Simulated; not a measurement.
# Timings for CH4InNSe: LDA, CCSD(T) and more

CH4InNSe (SMILES N=[C]([SeH])[InH2]) has 8 atoms, and is taken here as neutral and with spin multiplicity 1. A run at the CCSD(T)/def2-TZVPP level (216 basis functions) took 76 s, on 4 threads of an Intel Xeon Platinum 8488C (Sapphire Rapids).

Neighbour distances include: In–C 2.20 Å, C–Se 1.92 Å, C–N 1.26 Å, In–H 1.72 to 1.73 Å. Single points, computed with an electronic-structure code. Settings: core potential. Hardware for each run: 4 threads of an Intel Xeon Platinum 8488C (Sapphire Rapids).

| Method | Basis | Energy (hartree) | Correlation energy (hartree) | HOMO–LUMO gap (eV) | Dipole (D) | Wall time | Notes |
| --- | --- | --- | --- | --- | --- | --- | --- |
| LDA | def2-TZVPP (216 functions) | −2682.37401 | – | 2.34 | – | 1.1 s |  |
| revPBE-D4 | def2-TZVPP (216 functions) | −2686.77997 | – | 2.52 | – | 1.3 s |  |
| B97M-V | def2-TZVPP (216 functions) | −2686.49087 | – | 2.76 | – | 4.9 s |  |
| r²SCAN-D4 | def2-TZVPP (216 functions) | −2686.93865 | – | 2.87 | 1.72 | 2.5 s | also forces |
| CAM-B3LYP-D4 | def2-TZVPP (216 functions) | −2686.98974 | – | 6.47 | – | 2.8 s |  |
| HSE06-D4 | def2-TZVPP (216 functions) | −2686.53548 | – | 3.61 | – | 2.0 s |  |
| PBE0-D4 | def2-TZVPP (216 functions) | −2686.53913 | – | 4.37 | – | 3.4 s |  |
| PBE-QIDH | def2-TZVPP (216 functions) | −2685.99304 | – | – | – | 4.3 s | 15 frozen orbitals |
| MP2 | def2-QZVPP (405 functions) | −2685.17000 | −1.44451 | – | – | 16 s | 15 frozen orbitals |
| RPA@PBE | def2-TZVPP (216 functions) | −2685.02883 | −1.42387 | – | – | 5.5 s | 15 frozen orbitals |
| CCSD(T) | def2-TZVPP (216 functions) | −2684.65717 | −0.98475 | – | – | 76 s | 15 frozen orbitals |

With matching settings and hardware, PBE-QIDH/def2-TZVPP took about 3.9 times as long as LDA/def2-TZVPP, RPA@PBE/def2-TZVPP about 5.0 times and CCSD(T)/def2-TZVPP about 69 times. No ratio to LDA/def2-TZVPP is drawn for r²SCAN-D4/def2-TZVPP or MP2/def2-QZVPP, since the runs differ in settings.

Neighbour distances at the start include: In–C 2.27 Å, C–Se 1.90 Å, C–N 1.25 Å, In–H 1.77 Å. Geometry optimisations, computed with an electronic-structure code. Settings: core potential.

| Method | Basis | Energy (hartree) | Dipole (D) | Wall time | Hardware |
| --- | --- | --- | --- | --- | --- |
| r²SCAN | def2-SVP (106 functions) | −2686.52876 | 1.63 | 57 s | 2 threads, Arm Neoverse V1 |
| PBE0-D4 | def2-TZVP (184 functions) | −2686.53751 | 1.87 | 36 s | 4 threads, Intel Xeon Platinum 8488C (Sapphire Rapids) |

No cost ratio is given, since the runs differ in hardware and settings.

The CCSD(T)/def2-TZVPP run was launched with `dft run in.yaml --threads 4 --pin off --events-out ev --progress --plain --max-ram 10444MiB`.

Times are wall-clock times, each measured once on a shared host, where other jobs can slow it. The times of the program are those of a development build of December 2026. Unless noted, its times include a search for a lower state from other starts. Results belong to these settings; their convergence is not shown here.
